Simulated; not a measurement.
Timings for GeBrCl3: LDA and PBE0

GeBrCl3 has 5 atoms, and is taken here with a charge of −1 and with spin multiplicity 2. A run at the PBE0/def2-TZVPD level (249 basis functions) finished in 17 s, on 2 threads of an Arm Neoverse V2. Every run below took under a minute.

Neighbour distances: Ge–Br 2.27 Å, Ge–Cl 2.13 Å. Single point, computed with an electronic-structure code. Settings: def2-TZVPD (249 functions); unrestricted; no search from other starts. PBE0 took 17 s on 2 threads of an Arm Neoverse V2. Result: energy −6031.00836 hartree.

Another geometry was used too. Neighbour distances: Ge–Br 2.27 Å, Ge–Cl 2.12 Å. Single point, run with an electronic-structure code. Settings: aug-cc-pVDZ (153 functions); unrestricted. LDA took 9.0 s on 4 threads of an Arm Neoverse V2. Result: energy −6020.77095 hartree.

The PBE0/def2-TZVPD run was launched with:
    dft run input.yaml --threads 2 --pin off --max-ram 5220MiB --events-out events.jsonl --progress --plain --runs-dir runs

Each time is the wall time of a single run on a host shared with other jobs, which makes it rough. The times of the program are those of a development build of December 2026. Unless noted, its times include a search for a lower state from other starts. The results hold for the settings shown, and need not be converged.
